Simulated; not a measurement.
Timings for CH3ClSi2: r²SCAN and PBE0

CH3ClSi2 (SMILES [Si]=C[SiH2]Cl) has 7 atoms, and is taken here as neutral and with spin multiplicity 3, which need not be its ground state. A run at the PBE0/def2-TZVPD level (196 basis functions) took 26 s, on 2 threads of an Arm Neoverse V2.

Neighbour distances: Si–Cl 2.11 Å, Si–C 1.73 to 1.86 Å, Si–H 1.50 Å, C–H 1.10 Å. Single point, run with an electronic-structure code. Settings: def2-TZVPD (196 functions); unrestricted. PBE0 took 26 s on 2 threads of an Arm Neoverse V2. Result: energy −1078.59705 hartree.

Another geometry was used too. Neighbour distances: Si–Cl 2.06 Å, Si–C 1.77 to 1.86 Å, Si–H 1.46 to 1.47 Å, C–H 1.09 Å. Single point, run with an electronic-structure code. Settings: def2-SVP (83 functions); unrestricted; no search from other starts. r²SCAN-D4 took 5.1 s on 2 threads of an Arm Neoverse V2. Result: energy −1078.53757 hartree.

The PBE0/def2-TZVPD run was launched with:
    dft run input.yaml --threads 2 --pin off --max-ram 4350MiB --events-out events.jsonl --progress --plain --runs-dir runs

Each time is the wall time of a single run on a shared host, where other jobs can slow it. The times of the program are those of a development build of December 2026. Unless noted, its times include a search for a lower state from other starts. Results belong to these settings; their convergence is not shown here.
